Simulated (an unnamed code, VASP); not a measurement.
# WO2: results and run times by method

The system is a crystal of composition WO2. A relaxation of cell and atoms at the r²SCAN level (6 atoms, 12×12×2 k mesh) took 2.7 min in the unnamed code, on 1 thread of an Intel Xeon at 2.5 GHz (Skylake/Cascade Lake).

Starting cell: 6 atoms, space group P6_3/mmc, edges of 2.772, 2.772 and 11.462 Å, angles of 90°, 90° and 120°, 12.71 Å³ per atom. Relaxation of cell and atoms, run with the unnamed code. Settings: plane waves to 500 eV with PAW; a 12×12×2 k mesh; no spin polarisation. r²SCAN took 2.7 min on 1 thread of an Intel Xeon at 2.5 GHz (Skylake/Cascade Lake). Result: relaxed volume 12.03 Å³/atom, gap 1.22 eV.

Starting cell: 6 atoms, space group P6_3/mmc, edges of 2.664, 2.664 and 10.769 Å, angles of 90°, 90° and 120°, 11.03 Å³ per atom. Relaxation of cell and atoms, computed with VASP 6.6.1. Settings: plane waves to 600 eV with PAW (O, W_sv); a 12×12×2 k mesh; no spin polarisation; PBEsol. Result: relaxed volume 12.17 Å³/atom, gap 1.13 eV.

A busy host probably lengthened the run of PBEsol.

The r²SCAN run was launched with `dft run input.yaml --threads 1 --pin off --max-ram 2560MiB --backend cpu --events-out ev --progress --plain --runs-dir out`.

Each time is the wall time of a single run on a shared host, where other jobs can slow it. The unnamed code was a development build of December 2026, and later builds may differ in speed. Gaps are read on the k mesh, which can miss the band edges. Results belong to these settings; their convergence is not shown here.
